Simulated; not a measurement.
SnSiHCl2F at 2 levels of theory: results, times and hardware

SnSiHCl2F has 6 atoms, and is taken here as neutral and with spin multiplicity 1. A run at the r²SCAN-D4/def2-SVP level (99 basis functions) finished in 1.5 s, on 1 thread of an Intel Xeon 6975P-C (Granite Rapids).

Neighbour distances include: Sn–Cl 2.64 Å, Sn–Si 2.64 Å, Sn–F 2.12 Å, Si–Cl 2.36 Å. No bond of normal length joins SnSiClF and HCl, which come within 1.84 Å. Single points, computed with an electronic-structure code. Hardware for each run: 1 thread of an Intel Xeon 6975P-C (Granite Rapids).

Method     Basis                    Energy (hartree)  HOMO–LUMO gap (eV)  Wall time  Notes
r²SCAN-D4  def2-SVP (99 functions)  −1524.16291       0.97                1.5 s      no search from other starts; core potential
HF         STO-3G (60 functions)    −7256.62964       –                   0.82 s

No cost ratio is given, since the runs differ in settings.

The r²SCAN-D4/def2-SVP run was launched with:
    dft run input.yaml --threads 1 --pin off --max-ram 2610MiB --events-out events.jsonl --progress --plain --runs-dir runs

Each time is the wall time of a single run on a host shared with other jobs, which makes it rough. The program was a development build of December 2026, and later builds may differ in speed. Unless noted, its times include a search for a lower state from other starts. The results hold for the settings shown, and need not be converged.
